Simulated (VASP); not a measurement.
CP4 at 2 levels of theory: results, times and hardware

The system is a periodic cell of composition CP4. A run at the r²SCAN level (10 atoms, 8×6×6 k mesh) needed 43 min in VASP, with 1 MPI rank on an Intel Xeon.

Cell: 10 atoms, space group P-1, edges of 3.932, 6.232 and 6.811 Å, angles of 76.9°, 81.9° and 80.6°, 15.94 Å³ per atom. Single points with forces and stress, run with VASP 6.6.1. Settings: an 8×6×6 k mesh; no spin polarisation. Each run used 1 MPI rank on an Intel Xeon.

Method  Basis               Gap (eV)  Pressure (GPa)  Largest force (eV/Å)  Wall time  Notes
PBE     PAW (C, P), 600 eV  none      −0.3            0.085                 11 min     also fields on a grid
r²SCAN  PAW (C, P), 660 eV  none      −2.4            0.534                 43 min

No ratio is drawn from the two times, since the runs differ in settings. The time of r²SCAN includes a first step with PBE, which took 14 min.

Each step of the r²SCAN run was launched with:
    mpirun -np 1 vasp_std > vasp.out

Times are wall-clock times, each measured once on a host shared with other jobs, which makes it rough. The results hold for the settings shown, and need not be converged.
